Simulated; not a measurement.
# What HF and r²SCAN cost for Ge2SiNH5

Ge2SiNH5 (SMILES [NH]1[SiH]=[GeH][GeH2]1) has 9 atoms, and is taken here as neutral and with spin multiplicity 1. A run at the r²SCAN-D4/def2-SVP level (121 basis functions) finished in 1.8 s, on 2 threads of an Intel Xeon 6975P-C (Granite Rapids). Every run below took under ten seconds.

Neighbour distances include: Ge–Ge 2.54 Å, Ge–Si 2.45 Å, Ge–N 1.95 Å, Si–N 1.67 Å. Single points, run with an electronic-structure code. Each run used 2 threads of an Intel Xeon 6975P-C (Granite Rapids).

| Method | Basis | Energy (hartree) | HOMO–LUMO gap (eV) | Wall time | Notes |
| --- | --- | --- | --- | --- | --- |
| r²SCAN-D4 | def2-SVP (121 functions) | −4500.52046 | 2.79 | 1.8 s | no search from other starts |
| HF | STO-3G (55 functions) | −4445.72833 | – | 0.28 s |  |

No ratio is drawn from the two times, since the runs differ in settings.

The r²SCAN-D4/def2-SVP run was launched with `dft run input.yaml --threads 2 --pin off --max-ram 4350MiB --events-out events.jsonl --progress --plain --runs-dir runs`.

Each time is the wall time of a single run on a shared host, where other jobs can slow it. The program was a development build of December 2026, and later builds may differ in speed. Unless noted, its times include a search for a lower state from other starts. The results hold for the settings shown, and need not be converged.
